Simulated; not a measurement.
# How long does MP2 take for CH5B2N?

CH5B2N has 9 atoms, and is taken here with a charge of +1 and with spin multiplicity 2. A run at the MP2/def2-QZVPP level (378 basis functions) needed 95 s, on 2 threads of an Arm Neoverse N1. Every run below took under five minutes.

Neighbour distances include: C–N 1.27 Å, B–C 1.56 Å, B–B 1.63 Å, N–H 1.02 Å. Single points, computed with an electronic-structure code. Settings: unrestricted. Each run used 2 threads of an Arm Neoverse N1.

| Method | Basis | Energy (hartree) | Correlation energy (hartree) | Wall time | Notes |
| --- | --- | --- | --- | --- | --- |
| PBE-D4 | def2-TZVPP (194 functions) | −144.97855 | – | 8.5 s |  |
| r²SCAN-D4 | def2-TZVPP (194 functions) | −145.08965 | – | 21 s |  |
| B3LYP-D4 | def2-TZVPP (194 functions) | −145.20081 | – | 11 s |  |
| PBE0-D4 | def2-TZVPP (194 functions) | −144.98963 | – | 12 s |  |
| ωB97M-V | def2-TZVPP (194 functions) | −145.09782 | – | 65 s |  |
| B2PLYP | def2-TZVPP (194 functions) | −145.03911 | – | 22 s | 4 frozen orbitals |
| MP2 | def2-TZVPP (194 functions) | −144.75205 | −0.49513 | 14 s | 4 frozen orbitals |
| MP2 | def2-QZVPP (378 functions) | −144.79229 | −0.52888 | 95 s | 4 frozen orbitals |

No ratio to PBE-D4/def2-TZVPP is drawn for the higher levels, because of different settings or searches for a lower state.

The MP2/def2-QZVPP run was launched with `dft run in.yaml --threads 2 --pin off --events-out ev --progress --plain --max-ram 4352MiB`.

Times are wall-clock times, each measured once on a shared host, where other jobs can slow it. The times of the program are those of a development build of December 2026. Unless noted, its times include a search for a lower state from other starts. The results hold for the settings shown, and need not be converged.
